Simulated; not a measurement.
# C3H8SSi at 2 levels of theory: results, times and hardware

C3H8SSi (SMILES C[SiH2]C1CS1) has 13 atoms, and is taken here as neutral and with spin multiplicity 1. A run at the r²SCAN-D4/def2-SVP level (118 basis functions) took 2.8 s, on 2 threads of an Arm Neoverse V1. Every run below took under ten seconds.

Neighbour distances include: C–S 1.79 to 1.82 Å, Si–C 1.89 to 1.90 Å, C–C 1.48 Å, Si–H 1.46 to 1.47 Å. Single points, run with an electronic-structure code. Each one ran with 2 threads of an Arm Neoverse V1.

| Method | Basis | Energy (hartree) | Wall time | Notes |
| --- | --- | --- | --- | --- |
| r²SCAN-D4 | def2-SVP (118 functions) | −806.37236 | 2.8 s | no search from other starts |
| HF | STO-3G (41 functions) | −795.65023 | 0.22 s |  |

No cost ratio is given, since the runs differ in settings.

The r²SCAN-D4/def2-SVP run was launched with `dft run input.yaml --threads 2 --pin off --max-ram 4350MiB --events-out events.jsonl --progress --plain --runs-dir runs`.

Times are wall-clock times, each measured once on a host shared with other jobs, which makes it rough. The program was a development build of December 2026, and later builds may differ in speed. Unless noted, its times include a search for a lower state from other starts. Results belong to these settings; their convergence is not shown here.
